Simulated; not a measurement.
# Timings for C6H18F3In3: PBE and PBE0

C6H18F3In3 has 30 atoms, and is taken here with a charge of +1 and with spin multiplicity 2. A run at the PBE0-D4/def2-SVP level (294 basis functions) took 32 s, on 4 threads of an Arm Neoverse V1.

Neighbour distances: In–F 2.12 to 2.43 Å, In–C 2.15 to 2.16 Å, C–H 1.11 Å. Single points, run with an electronic-structure code. Settings: def2-SVP (294 functions); unrestricted; no search from other starts; core potential. Hardware for each run: 4 threads of an Arm Neoverse V1.

| Method | Energy (hartree) | Wall time | Notes |
| --- | --- | --- | --- |
| PBE-D4 | −1108.26058 | 19 s | started from an earlier run |
| PBE0-D4 | −1108.28904 | 32 s |  |

No cost ratio is given, since the runs differ in settings.

The PBE0-D4 run was launched with `dft run in.yaml --threads 4 --pin off --events-out ev --progress --plain --max-ram 6963MiB`.

Each time is the wall time of a single run on a shared host, where other jobs can slow it. The times of the program are those of a development build of December 2026. Results belong to these settings; their convergence is not shown here.
